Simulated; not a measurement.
# What PBEsol and HSE06 cost for Ta7O19F

The system is a supercell of composition Ta7O19F. A run at the HSE06 level (27 atoms, 1×1×1 shifted k mesh) finished in 38 s, on one NVIDIA H100 GPU and 2 threads of an AMD EPYC 7R13 (Zen 3), building on an earlier run.

Cell: 27 atoms, edges of 12.505, 6.727 and 13.272 Å, angles of 68.6°, 30.1° and 81.3°, 18.07 Å³ per atom. Single points with forces, run with an electronic-structure code. Settings: a 1×1×1 shifted k mesh; spin-polarised; total moment held. Each one ran with one NVIDIA H100 GPU and 2 threads of an AMD EPYC 7R13 (Zen 3).

| Method | Basis | Gap (eV) | Largest force (eV/Å) | Net moment (μB) | Wall time | Notes |
| --- | --- | --- | --- | --- | --- | --- |
| PBEsol | PAW (an earlier set), 550 eV | 1.29 | 0.019 | 2.00 | 6.0 s |  |
| r²SCAN | PAW (an earlier set), 500 eV | 1.78 | 0.502 | 2.00 | 8.1 s |  |
| HSE06 | PAW (an earlier set), 420 eV | 3.11 | 1.930 | 2.00 | 38 s | started from an earlier run; also populations, field gradients and analysis of states |

No ratio to PBEsol is drawn for r²SCAN or HSE06, since the runs differ in settings.

Times are wall-clock times, each measured once on a shared host, where other jobs can slow it. Other jobs may have used the GPU too. The program was a development build of December 2026, and later builds may differ in speed. With spin, its times can include a search for a lower state. Gaps lie between the cell's highest filled and lowest empty level on the k mesh. The 1×1×1 mesh is coarse, and a denser one would cost more. Results belong to these settings; their convergence is not shown here.
